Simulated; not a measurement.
CHAlNSe: results and run times by method

CHAlNSe has 5 atoms, and is taken here as neutral and with spin multiplicity 2. A run at the r²SCAN-D4/def2-SVP level (83 basis functions) needed 6.0 s, on 1 thread of an Arm Neoverse V1. Every run below took under ten seconds.

Neighbour distances include: Al–Se 2.27 Å, Al–N 1.89 Å, Al–C 2.19 Å, C–N 1.19 Å. Single points, run with an electronic-structure code. Settings: unrestricted. Hardware for each run: 1 thread of an Arm Neoverse V1.

Method     Basis                    Energy (hartree)  Wall time  Notes
r²SCAN-D4  def2-SVP (83 functions)  −2736.89313       6.0 s      no search from other starts
HF         STO-3G (38 functions)    −2704.28551       0.95 s

No ratio is drawn from the two times, since the runs differ in settings.

The r²SCAN-D4/def2-SVP run was launched with:
    dft run input.yaml --threads 1 --pin off --max-ram 2610MiB --events-out events.jsonl --progress --plain --runs-dir runs

Times are wall-clock times, each measured once on a host shared with other jobs, which makes it rough. The times of the program are those of a development build of December 2026. Unless noted, its times include a search for a lower state from other starts. Results belong to these settings; their convergence is not shown here.
